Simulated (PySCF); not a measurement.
How long does PBE0 take for C6H4F4?

C6H4F4 (SMILES C=C1C(F)C1C(F)=C(F)F) has 14 atoms, and is taken here as neutral and with spin multiplicity 1. An NMR calculation at the PBE0/pcSseg-1 level (190 basis functions) finished in 34 s in PySCF, on 1 thread of an Arm Neoverse V1.

Neighbour distances: C–F 1.32 to 1.36 Å, C–C 1.31 to 1.53 Å, C–H 1.08 Å. NMR calculations with field gradients, computed with PySCF 2.14.0 (with in-house routines). Settings: pcSseg-1 (190 functions); density fitting. Hardware for each run: 1 thread of an Arm Neoverse V1.

Method  Mean C shielding (ppm)  Mean H shielding (ppm)  HOMO–LUMO gap (eV)  Wall time
PBE0    76.3                    26.52                   6.25                34 s
X3LYP   70.3                    26.69                   6.00                33 s

No cost ratio is given, since the runs differ in settings.

Times are wall-clock times, each measured once on a host shared with other jobs, which makes it rough. Results belong to these settings; their convergence is not shown here.
